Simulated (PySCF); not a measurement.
# The cost of calculations on DyN4H8

DyN4H8 has 13 atoms, and is taken here with a charge of −1 and with spin multiplicity 1. A run at the PBE0 level (129 basis functions) needed 9.2 s in PySCF, on 2 threads of an Arm Neoverse V1, building on an earlier run.

Neighbour distances: Dy–N 2.26 Å, N–H 1.02 Å. Single points with forces, run with PySCF 2.14.0. Settings: Dy lcecp-1-SVP with ECP55, N def2-SVP, H def2-SVP (129 functions); density fitting; 9 f electrons in the core, outside the multiplicity; started from an earlier run. Each one ran with 2 threads of an Arm Neoverse V1.
- revPBE: 9.6 s; energy −260.84356 hartree, HOMO–LUMO gap 3.16 eV
- CAM-B3LYP: 12 s; energy −260.74693 hartree, HOMO–LUMO gap 7.19 eV
- PBE0: 9.2 s; energy −260.61037 hartree, HOMO–LUMO gap 5.15 eV
- ωB97X: 12 s; energy −260.82582 hartree, HOMO–LUMO gap 9.14 eV

No ratio to revPBE is drawn for CAM-B3LYP, PBE0 or ωB97X, because of a start from an earlier run. The highest filled level lies above zero in at least one run, where the extra charge is then held only by the finite basis.

The PBE0 run was launched with `OMP_NUM_THREADS=2 python run.py`.

Times are wall-clock times, each measured once on a shared host, where other jobs can slow it. Results belong to these settings; their convergence is not shown here.
